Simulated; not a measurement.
# The cost of calculations on CH6GeInN

CH6GeInN has 10 atoms, and is taken here with a charge of −1 and with spin multiplicity 2. A run at the B97M-V/ANO-RCC-VTZP level (255 basis functions) finished in 23 s, on 4 threads of an AMD EPYC 9R45 (Zen 5). Every run below took under a minute.

Neighbour distances include: In–N 2.10 Å, Ge–C 1.98 Å, C–N 1.26 Å, In–H 1.71 to 1.73 Å. Single points with forces, run with an electronic-structure code. Each run used 4 threads of an AMD EPYC 9R45 (Zen 5).

| Method | Basis | Energy (hartree) | Wall time | Notes |
| --- | --- | --- | --- | --- |
| RPBE-D4 | def2-mTZVP (128 functions) | −2363.57813 | 0.95 s | unrestricted; core potential |
| B97M-V | ANO-RCC-VTZP (255 functions) | −8074.68289 | 23 s | restricted open-shell |

No ratio is drawn from the two times, since the runs differ in settings.

The B97M-V/ANO-RCC-VTZP run was launched with `dft run in.yaml --threads 4 --pin off --events-out ev --progress --plain --max-ram 10444MiB`.

Each time is the wall time of a single run on a host shared with other jobs, which makes it rough. The times of the program are those of a development build of December 2026. Unless noted, its times include a search for a lower state from other starts. The results hold for the settings shown, and need not be converged.
